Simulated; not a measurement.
# C5H9O at 2 levels of theory: results, times and hardware

C5H9O (SMILES CCCC=C[O]) has 15 atoms, and is taken here as neutral and with spin multiplicity 2. A run at the r²SCAN-D4/def2-SVP level (129 basis functions) needed 16 s, on 2 threads of an AMD EPYC (Zen 3). Every run below took under a minute.

Neighbour distances: C–O 1.23 Å, C–C 1.41 to 1.54 Å, C–H 1.08 to 1.11 Å. Single points, run with an electronic-structure code. Settings: unrestricted. Each run used 2 threads of an AMD EPYC (Zen 3).

| Method | Basis | Energy (hartree) | Wall time | Notes |
| --- | --- | --- | --- | --- |
| r²SCAN-D4 | def2-SVP (129 functions) | −270.75941 | 16 s | no search from other starts |
| HF | STO-3G (39 functions) | −266.07769 | 3.9 s |  |

No ratio is drawn from the two times, since the runs differ in settings. ⟨S²⟩ of the unrestricted determinant reaches 1.04, against 0.75 for a pure spin state. A busy host probably lengthened the run of HF/STO-3G.

The r²SCAN-D4/def2-SVP run was launched with `dft run input.yaml --threads 2 --pin off --max-ram 4350MiB --events-out events.jsonl --progress --plain --runs-dir runs`.

Times are wall-clock times, each measured once on a host shared with other jobs, which makes it rough. The program was a development build of December 2026, and later builds may differ in speed. Unless noted, its times include a search for a lower state from other starts. The results hold for the settings shown, and need not be converged.
